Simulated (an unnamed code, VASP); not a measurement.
# The cost of calculations on CrRh5

The system is a crystal of composition CrRh5. A relaxation of cell and atoms at the r²SCAN level (6 atoms, 12×12×8 k mesh) needed 13 min in the unnamed code, on 1 thread of an Arm Neoverse V2.

Starting cell: 6 atoms, space group P6/mmm, edges of 5.021, 5.021 and 4.365 Å, angles of 90°, 90° and 120°, 15.88 Å³ per atom. Relaxation of cell and atoms, run with the unnamed code. Further output: populations. Settings: plane waves to 500 eV with PAW; a 12×12×8 k mesh; spin-polarised. r²SCAN took 13 min on 1 thread of an Arm Neoverse V2. Result: relaxed volume 15.80 Å³/atom, no gap, net moment 1.85 μB.

Another cell: 6 atoms, space group P6/mmm, edges of 4.984, 4.984 and 4.302 Å, angles of 90°, 90° and 120°, 15.42 Å³ per atom. Single point with forces, stress and populations, run with VASP 6.6.1. Settings: plane waves to 500 eV with PAW (Cr_pv, Rh_pv); a 6×6×6 k mesh; spin-polarised; PBEsol with 1 MPI rank on an Intel Xeon Platinum 8375C (Ice Lake). Result: no gap, pressure 0.1 GPa, net moment 2.35 μB.

The r²SCAN run was launched with `dft run input.yaml --threads 1 --pin off --max-ram 2560MiB --backend cpu --events-out ev --progress --plain --runs-dir out`.

Each time is the wall time of a single run on a host shared with other jobs, which makes it rough. The unnamed code was a development build of December 2026, and later builds may differ in speed. With spin, its times can include a search for a lower state. Some runs may not have reached the lowest state. Results belong to these settings; their convergence is not shown here.
